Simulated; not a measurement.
# Na3Sn5: results and run times by method

Na3Sn5 has 8 atoms, and is taken here with a charge of −1 and with spin multiplicity 1. A run at the RPA@PBE/def2-SVPD level (214 basis functions) needed 26 s, on 4 threads of an Arm Neoverse V1, building on an earlier run.

Neighbour distances: Sn–Sn 2.87 to 3.20 Å, Na–Sn 3.15 to 3.57 Å, Na–Na 3.35 to 3.72 Å. Single points, run with an electronic-structure code. Settings: no search from other starts; core potential; started from an earlier run. Each one ran with 4 threads of an Arm Neoverse V1.

| Method | Basis | Energy (hartree) | Correlation energy (hartree) | HOMO–LUMO gap (eV) | Wall time | Notes |
| --- | --- | --- | --- | --- | --- | --- |
| PBE-D4 | def2-SVP (175 functions) | −1558.19827 | – | 1.17 | 6.0 s | also forces |
| revPBE-D4 | def2-SVP (175 functions) | −1558.65698 | – | 1.19 | 8.0 s |  |
| r²SCAN-D4 | def2-SVP (175 functions) | −1558.83929 | – | 1.34 | 15 s |  |
| PBE0-D4 | def2-SVP (175 functions) | −1558.27110 | – | 2.11 | 13 s |  |
| r²SCANh-D4 | def2-SVP (175 functions) | −1558.77461 | – | 1.68 | 23 s |  |
| B2PLYP | def2-SVP (175 functions) | −1556.78698 | – | – | 26 s | 23 frozen orbitals |
| MP2 | def2-SVPD (214 functions) | −1553.00103 | −0.63643 | – | 25 s | 23 frozen orbitals |
| RPA@PBE | def2-SVPD (214 functions) | −1553.25833 | −0.96928 | – | 26 s | 23 frozen orbitals |

No ratio to PBE-D4/def2-SVP is drawn for the higher levels, since the runs differ in settings.

The RPA@PBE/def2-SVPD run was launched with `dft run in.yaml --threads 4 --pin off --events-out ev --progress --plain --max-ram 4787MiB`.

Each time is the wall time of a single run on a shared host, where other jobs can slow it. The times of the program are those of a development build of December 2026. The results hold for the settings shown, and need not be converged.
